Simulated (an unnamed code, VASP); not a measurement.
# What PBE and G₀W₀@PBE cost for GeSi3

The system is a crystal of composition GeSi3. A run at the G₀W₀@PBE level (4 atoms, 4×4×4 k mesh) finished in 26 min in VASP, with 1 MPI rank on an AMD EPYC (Zen 5).

Cell: 4 atoms, space group P-4m2, edges of 3.888, 3.888 and 5.484 Å, angles of 90°, 20.72 Å³ per atom. Single points, computed with VASP 6.6.1. Settings: no spin polarisation.

| Method | Basis | k mesh | Gap (eV) | Pressure (GPa) | Largest force (eV/Å) | Wall time | Hardware | Notes |
| --- | --- | --- | --- | --- | --- | --- | --- | --- |
| PBE | PAW (Ge_d, Si), 500 eV | 6×6×4 | 0.38 | 1.7 | 0.088 | 25 s | 1 MPI rank, AMD EPYC (Zen 5) | also forces and stress |
| r²SCAN | PAW (Ge_d, Si), 520 eV | 4×4×4 | 0.57 | 0.0 | 0.031 | 2.4 min | 1 MPI rank, Intel Xeon Platinum 8259CL (Cascade Lake) | also forces, stress and fields on a grid |
| HSE06 | PAW (Ge_d, Si), 410 eV | 4×4×4 | 0.96 | −0.2 | 0.047 | 20 min | 1 MPI rank, AMD EPYC (Zen 5) | also forces and stress |
| PBE0 | PAW (Ge_d, Si), 520 eV | 4×4×4 | 1.62 | −0.3 | 0.043 | 34 min | 1 MPI rank, Intel Xeon Platinum 8488C (Sapphire Rapids) | also forces and stress |
| G₀W₀@PBE | PAW (Ge_d_GW, Si_GW), 500 eV | 4×4×4 | 0.85 | – | – | 26 min | 1 MPI rank, AMD EPYC (Zen 5) | 260 bands; screening to 120 eV; PRECFOCK = Fast |
| G₀W₀@r²SCAN | PAW (Ge_d_GW, Si_GW), 500 eV | 4×4×2 | 0.93 | – | – | 9.9 min | 1 MPI rank, Intel Xeon | 123 bands; screening to 150 eV; PRECFOCK = Fast |

No ratio to PBE is drawn for the higher levels, since the runs differ in hardware or settings. The 0.85 eV of G₀W₀@PBE is a quasiparticle gap; its starting point has 0.38 eV. The times of r²SCAN, HSE06 and PBE0 include a first step with PBE, which took 25 s, 14 s and 13 s. Of the 9.9 min for G₀W₀@r²SCAN, the GW step itself took 4.6 min.

The cell is the same as above. Single points with forces and stress, run with the unnamed code. Settings: no spin polarisation.

| Method | Basis | k mesh | Gap (eV) | Pressure (GPa) | Largest force (eV/Å) | Notes |
| --- | --- | --- | --- | --- | --- | --- |
| PBE | PAW, 420 eV | 6×6×6 | 0.38 | 1.8 | 0.088 | also bands on a path |
| r²SCAN | PAW, 500 eV | 6×6×4 | 0.57 | 0.0 | 0.001 |  |
| HSE06 | PAW, 420 eV | 4×4×4 | 0.95 | 0.2 | 0.040 | also bands on a path |

No ratio to PBE is drawn for r²SCAN or HSE06, since the runs differ in hardware or settings.

Starting cell: 4 atoms, space group P-4m2, edges of 3.916, 3.916 and 5.521 Å, angles of 90°, 21.17 Å³ per atom. Relaxation of cell and atoms, computed with VASP 6.6.1. Settings: plane waves to 600 eV with PAW (Ge_d, Si); a 6×6×4 k mesh; no spin polarisation. r²SCAN took 7.8 min with 1 MPI rank on an AMD EPYC 9R45 (Zen 5). Result: relaxed volume 20.70 Å³/atom, gap 0.57 eV.

The time of r²SCAN includes a first step with PBE, which took 19 s. A busy host probably lengthened the run of r²SCAN.

Each step of the G₀W₀@PBE run was launched with `mpirun -np 1 vasp_std > vasp.out`.

Each time is the wall time of a single run on a shared host, where other jobs can slow it. The unnamed code was a development build of December 2026. Gaps are read on the k mesh, which can miss the band edges. The results hold for the settings shown, and need not be converged.
